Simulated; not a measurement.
What r²SCAN and MP2 cost for BNH2SF

BNH2SF (SMILES NB(F)[S]) has 6 atoms, and is taken here as neutral and with spin multiplicity 2. A run at the MP2/def2-TZVPP level (163 basis functions) needed 14 s, on 1 thread of an Arm Neoverse V1.

Neighbour distances: B–S 1.83 Å, B–F 1.34 Å, B–N 1.40 Å, N–H 1.01 Å. Single points, run with an electronic-structure code. Settings: unrestricted. Hardware for each run: 1 thread of an Arm Neoverse V1.

Method   Basis                       Energy (hartree)  Correlation energy (hartree)  Dipole (D)  Wall time  Notes
PBE0     def2-TZVPD (178 functions)  −578.69159        –                             2.57        33 s       also forces
MP2      def2-TZVPP (163 functions)  −578.17192        −0.69430                      –           14 s       8 frozen orbitals
CCSD(T)  def2-SVP (70 functions)     −577.70103        −0.57860                      –           11 s       8 frozen orbitals

No ratio to PBE0/def2-TZVPD is drawn for MP2/def2-TZVPP or CCSD(T)/def2-SVP, since the runs differ in settings.

Another geometry was used too. Neighbour distances: B–S 1.81 Å, B–F 1.33 Å, B–N 1.39 Å, N–H 1.00 to 1.01 Å. Single point, run with an electronic-structure code. Settings: def2-SVP (70 functions); unrestricted; no search from other starts. r²SCAN-D4 took 3.9 s on 1 thread of an Arm Neoverse V1. Result: energy −578.55676 hartree.

The MP2/def2-TZVPP run was launched with:
    dft run input.yaml --threads 1 --pin off --max-ram 2610MiB --events-out events.jsonl --progress --plain --runs-dir runs

Times are wall-clock times, each measured once on a host shared with other jobs, which makes it rough. The times of the program are those of a development build of December 2026. Unless noted, its times include a search for a lower state from other starts. Results belong to these settings; their convergence is not shown here.
